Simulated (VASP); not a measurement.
TbSi3: results and run times by method

The system is a crystal of composition TbSi3. A run at the r²SCAN level (8 atoms, 8×8×4 k mesh) needed 2.7 h in VASP, with 1 MPI rank on an AMD EPYC (Zen 5).

Cell: 8 atoms, space group Pm-3m, edges of 5.783, 5.783 and 8.178 Å, angles of 45°, 45° and 60°, 17.09 Å³ per atom. Single points with populations, computed with VASP 6.6.1. Settings: an 8×8×4 k mesh; spin-polarised. Each run used 1 MPI rank on an AMD EPYC (Zen 5).

Method  Basis                 Gap (eV)  Pressure (GPa)  Wall time
PBE     PAW (Si, Tb), 600 eV  none      0.2             32 min
PBEsol  PAW (Si, Tb), 600 eV  none      −3.4            35 min
r²SCAN  PAW (Si, Tb), 800 eV  none      −0.6            2.7 h

No ratio to PBE is drawn for r²SCAN, since the runs differ in settings. The time of r²SCAN includes a first step with PBE, which took 49 min.

Each step of the r²SCAN run was launched with:
    mpirun -np 1 vasp_std > vasp.out

Times are wall-clock times, each measured once on a host shared with other jobs, which makes it rough. Some runs may not have reached the lowest state. The results hold for the settings shown, and need not be converged.
